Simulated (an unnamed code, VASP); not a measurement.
# CuAl2: results and run times by method

The system is a crystal of composition CuAl2. A run at the HSE06 level (3 atoms, 6×6×8 k mesh) finished in 4.3 min in the unnamed code, on 1 thread of an Intel Xeon at 2.5 GHz (Skylake/Cascade Lake).

Cell: 3 atoms, space group P4/mmm, edges of 4.105, 4.105 and 2.891 Å, angles of 90°, 16.24 Å³ per atom. Single points with forces and stress, run with the unnamed code. Settings: no spin polarisation.
- PBE (plane waves to 420 eV with PAW; 6×6×8 mesh): 5.9 s on 1 thread of an AMD EPYC (Zen 3); no gap, pressure 0.7 GPa
- r²SCAN (plane waves to 500 eV with PAW; 6×6×8 mesh): 8.7 s on 1 thread of an Intel Xeon at 2.5 GHz (Skylake/Cascade Lake); no gap, pressure −2.1 GPa
- HSE06 (plane waves to 420 eV with PAW; 6×6×8 mesh): 4.3 min on 1 thread of an Intel Xeon at 2.5 GHz (Skylake/Cascade Lake); no gap, pressure −0.4 GPa
- PBE0 (plane waves to 420 eV with PAW; 4×4×5 mesh; also DOS): 18 s on 2 threads of an Intel Xeon Platinum 8488C (Sapphire Rapids); no gap, pressure −0.8 GPa

No ratio to PBE is drawn for r²SCAN, HSE06 or PBE0, since the runs differ in hardware or settings.

The starting cell is the same as above. Relaxations of cell and atoms, computed with VASP 6.6.1. Settings: plane waves to 600 eV with PAW (Al, Cu); a 7×7×9 k mesh; no spin polarisation.
- PBE: relaxed volume 16.38 Å³/atom, no gap
- r²SCAN: relaxed volume 15.88 Å³/atom, no gap

The cell relaxes to 15.88 Å³ per atom with r²SCAN, against 16.38 with PBE.

The HSE06 run was launched with `dft run input.yaml --threads 1 --pin off --max-ram 2560MiB --backend cpu --events-out ev --progress --plain --runs-dir out`.

Times are wall-clock times, each measured once on a shared host, where other jobs can slow it. The unnamed code was a development build of December 2026, and later builds may differ in speed. Results belong to these settings; their convergence is not shown here.
